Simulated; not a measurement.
# C5H3 at 2 levels of theory: results, times and hardware

C5H3 has 8 atoms, and is taken here as neutral and with spin multiplicity 2. A run at the r²SCAN-D4/def2-SVP level (85 basis functions) needed 6.0 s, on 2 threads of an Intel Xeon at 2.5 GHz (Skylake/Cascade Lake). Every run below took under ten seconds.

Neighbour distances: C–C 1.35 to 1.45 Å, C–H 1.06 to 1.07 Å. Single points, run with an electronic-structure code. Settings: unrestricted. Hardware for each run: 2 threads of an Intel Xeon at 2.5 GHz (Skylake/Cascade Lake).

| Method | Basis | Energy (hartree) | Wall time | Notes |
| --- | --- | --- | --- | --- |
| r²SCAN-D4 | def2-SVP (85 functions) | −191.84453 | 6.0 s | no search from other starts |
| HF | STO-3G (28 functions) | −188.49918 | 2.5 s |  |

No ratio is drawn from the two times, since the runs differ in settings. ⟨S²⟩ of the unrestricted determinant reaches 1.83, against 0.75 for a pure spin state.

The r²SCAN-D4/def2-SVP run was launched with `dft run input.yaml --threads 2 --pin off --max-ram 4350MiB --events-out events.jsonl --progress --plain --runs-dir runs`.

Each time is the wall time of a single run on a shared host, where other jobs can slow it. The program was a development build of December 2026, and later builds may differ in speed. Unless noted, its times include a search for a lower state from other starts. The results hold for the settings shown, and need not be converged.
